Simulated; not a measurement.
What PBE and r²SCAN cost for Ga2Te2O

The system is a crystal of composition Ga2Te2O. A run at the r²SCAN level (5 atoms, 6×6×4 k mesh) took 13 s, on 1 thread of an Intel Xeon Platinum 8488C (Sapphire Rapids). Every run below took under five minutes.

Cell: 5 atoms, space group P-3m1, edges of 4.170, 4.170 and 10.092 Å, angles of 90°, 90° and 120°, 30.40 Å³ per atom. Single points with forces and stress, computed with an electronic-structure code. Settings: a 6×6×4 k mesh; no spin polarisation. Each run used 1 thread of an Intel Xeon Platinum 8488C (Sapphire Rapids).

Method  Basis        Gap (eV)  Pressure (GPa)  Largest force (eV/Å)  Wall time  Notes
PBE     PAW, 420 eV  1.37      0.0             0.000                 74 s       also bands on a path, DOS, Bader charges, populations and fields on a grid
r²SCAN  PAW, 500 eV  1.83      −1.9            0.266                 13 s

No ratio is drawn from the two times, since the runs differ in settings.

The r²SCAN run was launched with:
    dft run input.yaml --threads 1 --pin off --max-ram 2560MiB --backend cpu --events-out ev --progress --plain --runs-dir out

Times are wall-clock times, each measured once on a host shared with other jobs, which makes it rough. The program was a development build of December 2026, and later builds may differ in speed. Gaps are read on the k mesh, which can miss the band edges. The results hold for the settings shown, and need not be converged.
